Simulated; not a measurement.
# What PBE and RPA@PBE cost for SnH3O2

SnH3O2 has 6 atoms, and is taken here with a charge of +1 and with spin multiplicity 1. A run at the RPA@PBE/def2-TZVP level (130 basis functions) finished in 7.2 s, on 1 thread of an Arm Neoverse V1. Every run below took under a minute.

Neighbour distances: Sn–O 1.92 to 1.93 Å, Sn–H 1.69 Å, O–H 0.98 Å. Single points, computed with an electronic-structure code. Settings: def2-TZVP (130 functions); core potential. Each run used 1 thread of an Arm Neoverse V1.

| Method | Energy (hartree) | Correlation energy (hartree) | Wall time | Notes |
| --- | --- | --- | --- | --- |
| PBE | −366.18545 | – | 2.7 s |  |
| SVWN5 | −364.92592 | – | 1.6 s |  |
| r²SCAN | −366.34849 | – | 5.4 s |  |
| HF | −364.62699 | – | 1.5 s |  |
| B3LYP | −366.41407 | – | 3.6 s |  |
| PBE0-D4 | −366.18564 | – | 3.3 s |  |
| ωB97M-V | −366.24321 | – | 12 s |  |
| B2PLYP | −366.03478 | – | 8.1 s | 6 frozen orbitals |
| MP2 | −365.40867 | −0.78167 | 2.9 s | 6 frozen orbitals |
| RPA@PBE | −365.73024 | −1.16107 | 7.2 s | 6 frozen orbitals |

On like hardware and at like settings, B2PLYP took about 3.0 times as long as PBE, MP2 about 1.1 times and RPA@PBE about 2.7 times.

The RPA@PBE run was launched with `dft run input.yaml --threads 1 --pin off --max-ram 3480MiB --events-out events.jsonl --progress --plain --runs-dir runs`.

Times are wall-clock times, each measured once on a host shared with other jobs, which makes it rough. The times of the program are those of a development build of December 2026. Unless noted, its times include a search for a lower state from other starts. Results belong to these settings; their convergence is not shown here.
